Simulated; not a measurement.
Timings for AgGe2: PBE, PBE0 and more

AgGe2 has 3 atoms, and is taken here with a charge of −1 and with spin multiplicity 1. A run at the PBE0-D4/def2-TZVPD level (148 basis functions) finished in 2.1 s, on 4 threads of an Arm Neoverse V2, building on an earlier run.

Neighbour distances: Ag–Ge 2.56 Å, Ge–Ge 2.31 Å. Single points, computed with an electronic-structure code. Settings: def2-TZVPD (148 functions); no search from other starts; core potential; started from an earlier run. Hardware for each run: 4 threads of an Arm Neoverse V2.

Method     Energy (hartree)  HOMO–LUMO gap (eV)  Wall time
PBE-D4     −4300.47173       1.02                1.2 s
r²SCAN-D4  −4301.10215       1.26                3.2 s
PBE0-D4    −4300.54215       2.40                2.1 s

No ratio to PBE-D4 is drawn for r²SCAN-D4 or PBE0-D4, because of a start from an earlier run. The highest filled level lies above zero in at least one run, where the extra charge is then held only by the finite basis.

The PBE0-D4 run was launched with:
    dft run in.yaml --threads 4 --pin off --events-out ev --progress --plain --max-ram 3916MiB

Times are wall-clock times, each measured once on a shared host, where other jobs can slow it. The program was a development build of December 2026, and later builds may differ in speed. Results belong to these settings; their convergence is not shown here.
